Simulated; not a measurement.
# The cost of calculations on PbCNH6I3

The system is a crystal of composition PbCNH6I3. A run at the HSE06 level (12 atoms, 2×2×2 k mesh) needed 65 s, on one NVIDIA H100 GPU and 2 threads of an AMD EPYC 7R13 (Zen 3). Every run below took under five minutes.

Cell: 12 atoms, space group Pm, edges of 6.348, 6.263 and 6.356 Å, angles of 90°, 88.3° and 90°, 21.05 Å³ per atom. Single points with forces, stress and bands on a path, computed with an electronic-structure code. Settings: no spin polarisation. Each run used one NVIDIA H100 GPU and 2 threads of an AMD EPYC 7R13 (Zen 3).

| Method | Basis | k mesh | Gap (eV) | Pressure (GPa) | Largest force (eV/Å) | Wall time | Notes |
| --- | --- | --- | --- | --- | --- | --- | --- |
| PBE | PAW, 420 eV | 4×4×4 | 1.63 | 1.4 | 0.351 | 36 s | also fields on a grid |
| r²SCAN | PAW, 500 eV | 4×4×4 | 1.93 | 0.5 | 0.047 | 28 s |  |
| HSE06 | PAW, 420 eV | 2×2×2 | 2.19 | 1.4 | 0.375 | 65 s |  |
| PBE0 | PAW, 420 eV | 2×2×2 | 2.87 | 1.4 | 0.373 | 98 s |  |

No ratio to PBE is drawn for r²SCAN, HSE06 or PBE0, since the runs differ in settings.

Starting cell: 12 atoms, space group Pm, edges of 6.355, 6.241 and 6.389 Å, angles of 90°, 89.4° and 90°, 21.11 Å³ per atom. Relaxation of cell and atoms, computed with an electronic-structure code. Settings: plane waves to 500 eV with PAW; a 4×4×4 k mesh; no spin polarisation. r²SCAN+rVV10 took 71 s on one NVIDIA H100 GPU and 2 threads of an AMD EPYC 7R13 (Zen 3). Result: relaxed volume 21.05 Å³/atom, gap 1.92 eV.

Each time is the wall time of a single run on a shared host, where other jobs can slow it. Other jobs may have used the GPU too. The times of the program are those of a development build of December 2026. Gaps are read on the k mesh, which can miss the band edges. The results hold for the settings shown, and need not be converged.
